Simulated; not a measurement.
# BCl3F: results and run times by method

BCl3F (SMILES ClB(Cl)Cl.[F-]) has 5 atoms, and is taken here with a charge of −1 and with spin multiplicity 1. A run at the CCSD(T)/def2-TZVPPD level (230 basis functions) needed 1.7 min, on 4 threads of an Arm Neoverse V2. Every run below took under five minutes.

Neighbour distances: B–Cl 1.70 to 1.78 Å. No bond of normal length joins F and BCl3, which come within 2.42 Å. Single points, run with an electronic-structure code. Hardware for each run: 4 threads of an Arm Neoverse V2.

| Method | Basis | Energy (hartree) | Correlation energy (hartree) | HOMO–LUMO gap (eV) | Wall time | Notes |
| --- | --- | --- | --- | --- | --- | --- |
| BLYP-D4 | def2-TZVPPD (230 functions) | −1505.53360 | – | – | 2.7 s |  |
| PBE-D4 | def2-TZVPPD (230 functions) | −1504.85726 | – | – | 3.0 s |  |
| B97M-V | def2-TZVPPD (230 functions) | −1505.15528 | – | – | 6.0 s |  |
| r²SCAN-D4 | def2-TZVPPD (230 functions) | −1505.39303 | – | – | 3.7 s |  |
| HF | STO-3G (37 functions) | −1485.88572 | – | – | 0.30 s |  |
| HSE06-D4 | def2-TZVPPD (230 functions) | −1504.92930 | – | – | 2.7 s |  |
| PBE0-D4 | def2-TZVPPD (230 functions) | −1504.95828 | – | 3.51 | 2.8 s |  |
| ωB97M-V | def2-TZVPPD (230 functions) | −1505.44024 | – | – | 7.5 s |  |
| B2PLYP | def2-TZVPPD (230 functions) | −1505.07663 | – | – | 4.4 s | 17 frozen orbitals |
| MP2 | def2-QZVPPD (366 functions) | −1503.90608 | −1.04380 | – | 9.0 s | 17 frozen orbitals |
| CCSD(T) | def2-TZVPPD (230 functions) | −1503.86049 | −1.03947 | – | 1.7 min | 17 frozen orbitals |

At the same numerical settings on the same kind of machine, ωB97M-V/def2-TZVPPD took about 2.5 times as long as PBE-D4/def2-TZVPPD, B2PLYP/def2-TZVPPD about 1.4 times and CCSD(T)/def2-TZVPPD about 34 times. No ratio to PBE-D4/def2-TZVPPD is drawn for MP2/def2-QZVPPD, since the runs differ in settings.

The CCSD(T)/def2-TZVPPD run was launched with `dft run in.yaml --threads 4 --pin off --events-out ev --progress --plain --max-ram 9574MiB`.

Each time is the wall time of a single run on a host shared with other jobs, which makes it rough. The program was a development build of December 2026, and later builds may differ in speed. Unless noted, its times include a search for a lower state from other starts. The results hold for the settings shown, and need not be converged.
